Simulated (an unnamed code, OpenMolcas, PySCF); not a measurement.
# C12H9NO2Te: results and run times by method

C12H9NO2Te (SMILES c1coc(COc2cc3cnccc3[te]2)c1) has 25 atoms, and is taken here as neutral and with spin multiplicity 1. A run at the RPA@PBE/def2-SVP level (281 basis functions) needed 13 s in the unnamed code, on 8 threads of an Arm Neoverse V2.

Neighbour distances include: C–Te 2.10 to 2.11 Å, C–O 1.34 to 1.42 Å, C–N 1.32 to 1.33 Å, C–C 1.34 to 1.49 Å. Single points, computed with the unnamed code.

| Method | Basis | Energy (hartree) | Correlation energy (hartree) | HOMO–LUMO gap (eV) | Dipole (D) | Wall time | Hardware | Notes |
| --- | --- | --- | --- | --- | --- | --- | --- | --- |
| PBE | STO-3G (111 functions) | −7207.25596 | – | 3.58 | 3.46 | 3.3 s | 8 threads, Intel Xeon 6975P-C (Granite Rapids) | also forces |
| r²SCAN-D4 | def2-SVP (281 functions) | −935.10732 | – | 3.43 | – | 6.6 s | 8 threads, Intel Xeon Platinum 8259CL (Cascade Lake) | no search from other starts; core potential |
| HF | def2-SVP (281 functions) | −930.24271 | – | 10.04 | 2.82 | 16 s | 8 threads, Intel Xeon 6975P-C (Granite Rapids) | core potential; also forces |
| PBE0 | def2-SVP (281 functions) | −934.61774 | – | 4.87 | 3.16 | 17 s | 8 threads, Intel Xeon 6975P-C (Granite Rapids) | core potential; also forces |
| RPA@PBE | def2-SVP (281 functions) | −933.46354 | −3.35011 | – | – | 13 s | 8 threads, Arm Neoverse V2 | 19 frozen orbitals; no search from other starts; core potential |
| FIC-NEVPT4(SD)(6,7) | STO-3G (111 functions) | −7203.61955 | – | – | – | 22 s | 8 threads, Intel Xeon 6975P-C (Granite Rapids) | frozen core |
| BCCD | STO-6G (111 functions) | −7243.64268 | −1.01871 | – | – | 3.0 min | 8 threads, Intel Xeon 6975P-C (Granite Rapids) | no frozen orbitals; also forces |

No ratio to PBE/STO-3G is drawn for the higher levels, since the runs differ in hardware or settings.

The geometry is the same as above. Single points with forces, run with PySCF 2.14.0.

| Method | Basis | Energy (hartree) | Correlation energy (hartree) | HOMO–LUMO gap (eV) | Dipole (D) | Hardware | Notes |
| --- | --- | --- | --- | --- | --- | --- | --- |
| PBE | STO-3G (111 functions) | −7207.25596 | – | 3.58 | 3.46 | 8 threads, Intel Xeon 6975P-C (Granite Rapids) |  |
| r²SCAN | def2-SVP (281 functions) | −935.09731 | – | 3.42 | 3.29 | 8 threads, Intel Xeon Platinum 8259CL (Cascade Lake) | density fitting with def2-universal-jkfit; core potential |
| HF | 3-21G (184 functions) | −7242.76444 | – | 10.07 | 2.91 | 8 threads, Intel Xeon 6975P-C (Granite Rapids) |  |
| M06-2X | 3-21G (184 functions) | −7249.57367 | – | 6.67 | 3.02 | 8 threads, Intel Xeon 6975P-C (Granite Rapids) |  |
| MP2 | 3-21G (184 functions) | −7244.20208 | −1.43764 | – | – | 8 threads, Intel Xeon 6975P-C (Granite Rapids) | 33 frozen orbitals |

The geometry is the same as above. Single points, run with OpenMolcas 26.06. Each run used 1 thread of an Arm Neoverse V1.

| Method | Basis | Energy (hartree) | Correlation energy (hartree) | HOMO–LUMO gap (eV) | Dipole (D) | Notes |
| --- | --- | --- | --- | --- | --- | --- |
| PBE | STO-3G (111 functions) | −7207.25597 | – | 3.58 | 3.46 | also forces |
| HF | STO-3G (111 functions) | −7202.61555 | – | 12.14 | 2.39 | also forces |
| M06-2X | STO-3G (111 functions) | −7208.90031 | – | 7.96 | 2.83 | also forces |
| MP2 | 3-21G (184 functions) | −7244.19628 | −1.43439 | – | – | 33 frozen orbitals; RICD fitting |

The RPA@PBE/def2-SVP run was launched with `dft run input.yaml --threads 8 --pin off --max-ram 17400MiB --events-out events.jsonl --progress --plain --runs-dir runs`.

Each time is the wall time of a single run on a host shared with other jobs, which makes it rough. The times of the unnamed code are those of a development build of December 2026. Unless noted, its times include a search for a lower state from other starts. The results hold for the settings shown, and need not be converged.
